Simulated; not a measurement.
# How long does CCSD(T) take for SiP2?

SiP2 has 3 atoms, and is taken here as neutral and with spin multiplicity 3, which need not be its ground state. A run at the CCSD(T)/def2-QZVPP level (210 basis functions) needed 53 s, on 4 threads of an AMD EPYC 7B13 (Zen 3).

Neighbour distances: Si–P 2.04 Å. Single points, computed with an electronic-structure code.

| Method | Basis | Energy (hartree) | Correlation energy (hartree) | Wall time | Hardware | Notes |
| --- | --- | --- | --- | --- | --- | --- |
| PBE | cc-pVDZ (54 functions) | −971.66568 | – | 7.0 s | 1 thread, Arm Neoverse V1 | unrestricted |
| revPBE | cc-pVDZ (54 functions) | −971.94039 | – | 6.5 s | 1 thread, Arm Neoverse V1 | unrestricted |
| r²SCAN | cc-pVDZ (54 functions) | −972.04403 | – | 16 s | 1 thread, Arm Neoverse V1 | unrestricted |
| HF | cc-pVDZ (54 functions) | −970.35750 | – | 2.4 s | 1 thread, Arm Neoverse V1 | unrestricted |
| B3LYP | cc-pVDZ (54 functions) | −972.16759 | – | 2.6 s | 1 thread, Arm Neoverse V1 | unrestricted |
| PBE0 | cc-pVDZ (54 functions) | −971.73928 | – | 2.7 s | 1 thread, Arm Neoverse V1 | unrestricted |
| ωB97M-V | cc-pVDZ (54 functions) | −972.05167 | – | 17 s | 1 thread, Arm Neoverse V1 | unrestricted |
| B2PLYP | cc-pVDZ (54 functions) | −971.72824 | – | 5.5 s | 1 thread, Arm Neoverse V1 | 15 frozen orbitals; unrestricted |
| MP2 | cc-pVDZ (54 functions) | −970.60192 | −0.28001 | 3.5 s | 1 thread, Arm Neoverse V1 | 15 frozen orbitals; restricted open-shell |
| RPA@PBE | cc-pVDZ (54 functions) | −970.80564 | −0.50284 | 11 s | 1 thread, Arm Neoverse V1 | 15 frozen orbitals; unrestricted |
| CCSD(T) | cc-pVDZ (54 functions) | −970.67189 | −0.31438 | 9.5 s | 1 thread, Arm Neoverse V1 | 15 frozen orbitals; unrestricted |
| CCSD(T) | def2-TZVPP (126 functions) | −970.76970 | −0.39606 | 27 s | 1 × NVIDIA H100 + 2 threads, AMD EPYC 7R13 (Zen 3) | 15 frozen orbitals; unrestricted |
| CCSD(T) | def2-QZVPP (210 functions) | −970.82031 | −0.42020 | 53 s | 4 threads, AMD EPYC 7B13 (Zen 3) | 15 frozen orbitals; unrestricted |
| CCSDT(Q) | cc-pVDZ (54 functions) | −970.67760 | −0.32009 | 54 s | 1 thread, Arm Neoverse V1 | 15 frozen orbitals; unrestricted |

No ratio to PBE/cc-pVDZ is drawn for the higher levels, because of different hardware or settings or searches for a lower state. ⟨S²⟩ of the unrestricted determinant reaches 2.72, against 2.00 for a pure spin state. CCSDT(Q)/cc-pVDZ lies 5.71 millihartree below CCSD(T)/cc-pVDZ. The T1 diagnostic reaches 0.068, so coupled cluster is less dependable here than usual.

The CCSD(T)/def2-QZVPP run was launched with `dft run in.yaml --threads 4 --pin off --events-out ev --progress --plain --max-ram 9574MiB`.

Times are wall-clock times, each measured once on a shared host, where other jobs can slow it. Other jobs may have used the GPU too. The program was a development build of December 2026, and later builds may differ in speed. Unless noted, its times include a search for a lower state from other starts. The results hold for the settings shown, and need not be converged.
